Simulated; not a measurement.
How long does PBE0 take for Au2I?

Au2I has 3 atoms, and is taken here with a charge of −1 and with spin multiplicity 1. A run at the PBE0-D4/def2-TZVPD level (145 basis functions) took 2.2 s, on 4 threads of an Arm Neoverse V2, building on an earlier run. Every run below took under ten seconds.

Neighbour distances: Au–Au 2.57 Å, Au–I 2.53 Å. Single points, run with an electronic-structure code. Settings: def2-TZVPD (145 functions); no search from other starts; core potential; started from an earlier run. Each run used 4 threads of an Arm Neoverse V2.

Method     Energy (hartree)  HOMO–LUMO gap (eV)  Wall time
PBE-D4     −569.43776        2.27                1.5 s
r²SCAN-D4  −569.59326        2.58                3.0 s
PBE0-D4    −569.36304        3.81                2.2 s

No ratio to PBE-D4 is drawn for r²SCAN-D4 or PBE0-D4, because of a start from an earlier run.

The PBE0-D4 run was launched with:
    dft run in.yaml --threads 4 --pin off --events-out ev --progress --plain --max-ram 3916MiB

Times are wall-clock times, each measured once on a host shared with other jobs, which makes it rough. The times of the program are those of a development build of December 2026. The results hold for the settings shown, and need not be converged.
